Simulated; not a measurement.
# Timings for In5Sb5: PBE and r²SCAN

The system is an interface cell of composition In5Sb5. A relaxation of the atoms and part of the cell at the r²SCAN level (10 atoms, 9×9×2 k mesh) took 7.4 min, on 4 threads of an AMD EPYC (Zen 3). Every run below took under ten minutes.

Starting cell: 10 atoms, edges of 4.636, 4.636 and 18.928 Å, angles of 90°, 90° and 120°. Relaxation of the atoms and part of the cell, run with an electronic-structure code. Further output: fields on a grid. Settings: plane waves to 500 eV with PAW (an earlier set); a 9×9×2 k mesh; no spin polarisation. r²SCAN took 7.4 min on 4 threads of an AMD EPYC (Zen 3). Result: gap 0.02 eV.

Another structure of this composition, at the start: 10 atoms, edges of 4.692, 4.692 and 19.154 Å, angles of 90°, 90° and 120°. Relaxation of the atoms and part of the cell, run with an electronic-structure code. Further output: fields on a grid. Settings: plane waves to 600 eV with PAW (an earlier set); a 9×9×2 k mesh; no spin polarisation. PBE took 2.0 min on 4 threads of an Intel Xeon at 2.7 GHz. Result: no gap.

The r²SCAN run was launched with `dft run input.yaml --threads 4 --pin off --max-ram 12288MiB --backend cpu --events-out ev --progress --plain --runs-dir out`.

Each time is the wall time of a single run on a host shared with other jobs, which makes it rough. The program was a development build of December 2026, and later builds may differ in speed. Gaps lie between the cell's highest filled and lowest empty level on the k mesh. Results belong to these settings; their convergence is not shown here.
